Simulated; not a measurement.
# How long does HSE06 take for Ge26Te27?

The system is a supercell of composition Ge26Te27 with a charge of −2 per cell. A run at the HSE06 level (53 atoms, 1×1×1 shifted k mesh) needed 29 s, on one NVIDIA H100 GPU and 4 threads of an AMD EPYC 7R13 (Zen 3). Every run below took under a minute.

Cell: 53 atoms, edges of 13.165 Å, angles of 57.6°, 28.75 Å³ per atom. Single points with forces, run with an electronic-structure code. Settings: no spin polarisation. Each run used one NVIDIA H100 GPU and 4 threads of an AMD EPYC 7R13 (Zen 3).

| Method | Basis | k mesh | Gap (eV) | Largest force (eV/Å) | Wall time |
| --- | --- | --- | --- | --- | --- |
| PBE | PAW (an earlier set), 420 eV | 2×2×2 shifted | 0.83 | 0.454 | 3.5 s |
| r²SCAN | PAW (an earlier set), 500 eV | 1×1×1 shifted | 0.97 | 0.201 | 3.1 s |
| HSE06 | PAW (an earlier set), 420 eV | 1×1×1 shifted | – | 0.187 | 29 s |

No ratio to PBE is drawn for r²SCAN or HSE06, since the runs differ in settings. At one k point in this cell, the results of HSE06 may be off.

Times are wall-clock times, each measured once on a host shared with other jobs, which makes it rough. Other jobs may have used the GPU too. The times of the program are those of a development build of December 2026. Gaps lie between the cell's highest filled and lowest empty level on the k mesh. The results hold for the settings shown, and need not be converged.
